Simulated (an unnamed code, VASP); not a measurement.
# What HSE06 cost for Mg31O32

The system is a supercell of composition Mg31O32 with a charge of −2 per cell. A run at the HSE06 level (63 atoms, 1×1×1 shifted k mesh) finished in 17 s in the unnamed code, on one NVIDIA GB300 GPU and 8 threads of an Arm Neoverse V2.

Cell: 63 atoms, edges of 8.429 Å, angles of 90°, 9.51 Å³ per atom. Single points with forces, populations and analysis of states, computed with the unnamed code. Settings: a 1×1×1 shifted k mesh; no spin polarisation; symmetry off. Each one ran with one NVIDIA GB300 GPU and 8 threads of an Arm Neoverse V2.
- r²SCAN (plane waves to 500 eV with PAW): 3.8 s; gap 6.44 eV, largest force 0.037 eV/Å
- HSE06 (plane waves to 420 eV with PAW): 17 s; gap 7.37 eV, largest force 0.066 eV/Å

No cost ratio is given, since the runs differ in settings.

The cell is the same as above. Single point with forces and stress, computed with VASP 6.6.1. Settings: plane waves to 520 eV with PAW (Mg, O); a 1×1×1 shifted k mesh; no spin polarisation; symmetry off. PBEsol result: largest force 0.022 eV/Å.

Each time is the wall time of a single run on a shared host, where other jobs can slow it. Other jobs may have used the GPU too. The times of the unnamed code are those of a development build of December 2026. Gaps lie between the cell's highest filled and lowest empty level on the k mesh. The 1×1×1 mesh is coarse, and a denser one would cost more. The results hold for the settings shown, and need not be converged.
